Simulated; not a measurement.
# C4Si at 4 levels of theory: results, times and hardware

C4Si has 5 atoms, and is taken here with a charge of +1 and with spin multiplicity 2. A run at the CCSD(T)/def2-TZVPP level (166 basis functions) took 28 s, on 4 threads of an Intel Xeon 6975P-C (Granite Rapids), building on an earlier run. Every run below took under a minute.

Neighbour distances: Si–C 1.71 Å, C–C 1.28 to 1.31 Å. Single points, run with an electronic-structure code. Settings: unrestricted; no search from other starts. Each run used 4 threads of an Intel Xeon 6975P-C (Granite Rapids).

| Method | Basis | Energy (hartree) | Correlation energy (hartree) | Wall time | Notes |
| --- | --- | --- | --- | --- | --- |
| PBE-D4 | def2-TZVP (161 functions) | −441.06114 | – | 3.5 s | started from an earlier run |
| r²SCAN-D4 | def2-TZVP (161 functions) | −441.27022 | – | 7.0 s | started from an earlier run |
| PBE0-D4 | def2-TZVP (161 functions) | −441.07062 | – | 13 s |  |
| CCSD(T) | def2-TZVPP (166 functions) | −440.58850 | −0.65036 | 28 s | 9 frozen orbitals; started from an earlier run |

No ratio to PBE-D4/def2-TZVP is drawn for r²SCAN-D4/def2-TZVP, PBE0-D4/def2-TZVP or CCSD(T)/def2-TZVPP, because of different settings or a start from an earlier run. ⟨S²⟩ of the unrestricted determinant reaches 1.63, against 0.75 for a pure spin state. The T1 diagnostic reaches 0.077, so coupled cluster is less dependable here than usual.

The CCSD(T)/def2-TZVPP run was launched with `dft run in.yaml --threads 4 --pin off --events-out ev --progress --plain --max-ram 4787MiB`.

Times are wall-clock times, each measured once on a shared host, where other jobs can slow it. The times of the program are those of a development build of December 2026. Results belong to these settings; their convergence is not shown here.
